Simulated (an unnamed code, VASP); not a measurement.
# The cost of calculations on K3AlCl6

The system is a periodic cell of composition K3AlCl6. A relaxation of cell and atoms at the r²SCAN+rVV10 level (10 atoms, 4×4×4 k mesh) finished in 3.6 min in the unnamed code, on 4 threads of an Intel Xeon 6975P-C (Granite Rapids).

Starting cell: 10 atoms, edges of 7.637, 7.638 and 7.643 Å, angles of 106°, 106° and 106.2°, 38.02 Å³ per atom. Relaxation of cell and atoms, computed with the unnamed code. Settings: plane waves to 500 eV with PAW; a 4×4×4 k mesh; no spin polarisation. r²SCAN+rVV10 took 3.6 min on 4 threads of an Intel Xeon 6975P-C (Granite Rapids). Result: relaxed volume 31.56 Å³/atom, gap 5.11 eV.

The cell is the same as at the start above. Single point with forces, stress and fields on a grid, computed with VASP 6.6.1. Settings: plane waves to 500 eV with PAW (Al, Cl, K_sv); a 4×4×4 k mesh; no spin polarisation; PBEsol. Result: gap 4.70 eV, pressure 0.0 GPa, largest force 0.006 eV/Å.

The r²SCAN+rVV10 run was launched with `dft run input.yaml --threads 4 --pin off --max-ram 4608MiB --backend cpu --events-out ev --progress --plain --runs-dir out`.

Times are wall-clock times, each measured once on a shared host, where other jobs can slow it. The unnamed code was a development build of December 2026, and later builds may differ in speed. Gaps are read on the k mesh, which can miss the band edges. Results belong to these settings; their convergence is not shown here.
